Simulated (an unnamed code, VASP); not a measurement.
# The cost of calculations on W4As6Se4S4

The system is an interface cell of composition W4As6Se4S4. A run at the r²SCAN+rVV10 level (18 atoms, 6×6×1 k mesh) needed 2.2 h in VASP, with 1 MPI rank on an AMD EPYC (Zen 5).

Cell: 18 atoms, edges of 6.243, 6.243 and 22.800 Å, angles of 90°, 90° and 120°. Single point with forces and fields on a grid, computed with the unnamed code. Settings: plane waves to 420 eV with fully relativistic PAW; a 6×6×1 k mesh; noncollinear spin; PBEsol+SOC. Result: gap 0.90 eV, largest force 0.061 eV/Å.

Another structure of this composition: 18 atoms, edges of 6.315, 6.315 and 22.800 Å, angles of 90°, 90° and 120°. Single point with forces, stress and fields on a grid, computed with VASP 6.6.1. Settings: plane waves to 440 eV with PAW (As, S, Se, W_sv); a 6×6×1 k mesh; no spin polarisation. r²SCAN+rVV10 took 2.2 h with 1 MPI rank on an AMD EPYC (Zen 5). Result: gap 1.33 eV, largest force 0.093 eV/Å.

The time of r²SCAN+rVV10 includes a first step with PBE, which took 34 min.

Each step of the r²SCAN+rVV10 run was launched with `mpirun -np 1 vasp_std > vasp.out`.

Each time is the wall time of a single run on a shared host, where other jobs can slow it. The unnamed code was a development build of December 2026. Gaps lie between the cell's highest filled and lowest empty level on the k mesh. Results belong to these settings; their convergence is not shown here.
